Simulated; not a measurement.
AgSi32C31 at 2 levels of theory: results, times and hardware

The system is a supercell of composition AgSi32C31 with a charge of −1 per cell. A run at the HSE06 level (64 atoms, 1×1×1 shifted k mesh) took 2.1 min, on 7 threads of an Arm Neoverse V2. Every run below took under five minutes.

Cell: 64 atoms, edges of 8.714 Å, angles of 90°, 10.34 Å³ per atom. Single points with forces, populations and analysis of states, computed with an electronic-structure code. Settings: a 1×1×1 shifted k mesh; no spin polarisation; symmetry off. Hardware for each run: 7 threads of an Arm Neoverse V2.

Method  Basis        Gap (eV)  Largest force (eV/Å)  Wall time
r²SCAN  PAW, 500 eV  0.35      0.320                 20 s
HSE06   PAW, 420 eV  –         0.343                 2.1 min

No ratio is drawn from the two times, since the runs differ in settings. At one k point in this cell, the results of HSE06 may be off.

The HSE06 run was launched with:
    dft run in.yaml --threads 7 --pin off --max-ram 13300MiB --runs-dir r --events-out ev --progress --plain

Times are wall-clock times, each measured once on a shared host, where other jobs can slow it. The program was a development build of December 2026, and later builds may differ in speed. Gaps lie between the cell's highest filled and lowest empty level on the k mesh. The 1×1×1 mesh is coarse, and a denser one would cost more. The results hold for the settings shown, and need not be converged.
